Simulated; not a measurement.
C4H5N3Se: results and run times by method

C4H5N3Se (SMILES CC=Nc1nc[se]n1) has 13 atoms, and is taken here as neutral and with spin multiplicity 1. A run at the CCSD(T)/def2-SVP level (155 basis functions) finished in 65 s, on 4 threads of an Arm Neoverse V1.

Neighbour distances include: N–Se 1.82 Å, C–Se 1.89 Å, C–N 1.27 to 1.39 Å, C–C 1.50 Å. Single points, run with an electronic-structure code. Each run used 4 threads of an Arm Neoverse V1.

Method   Basis                       Energy (hartree)  Correlation energy (hartree)  Wall time  Notes
MP2      def2-TZVPP (335 functions)  −2719.14983       −1.50660                      14 s       16 frozen orbitals
CCSD(T)  def2-SVP (155 functions)    −2718.30922       −1.33339                      65 s       16 frozen orbitals

No ratio is drawn from the two times, since the runs differ in settings.

Another geometry was used too. Neighbour distances include: N–Se 1.76 Å, C–Se 1.88 Å, C–N 1.27 to 1.37 Å, C–C 1.49 Å. Single point, computed with an electronic-structure code. Settings: def2-SVP (155 functions); no search from other starts. r²SCAN-D4 took 2.8 s on 4 threads of an Arm Neoverse V1. Result: energy −2720.48867 hartree.

The CCSD(T)/def2-SVP run was launched with:
    dft run input.yaml --threads 4 --pin off --max-ram 7830MiB --events-out events.jsonl --progress --plain --runs-dir runs

Each time is the wall time of a single run on a host shared with other jobs, which makes it rough. The program was a development build of December 2026, and later builds may differ in speed. Unless noted, its times include a search for a lower state from other starts. Results belong to these settings; their convergence is not shown here.
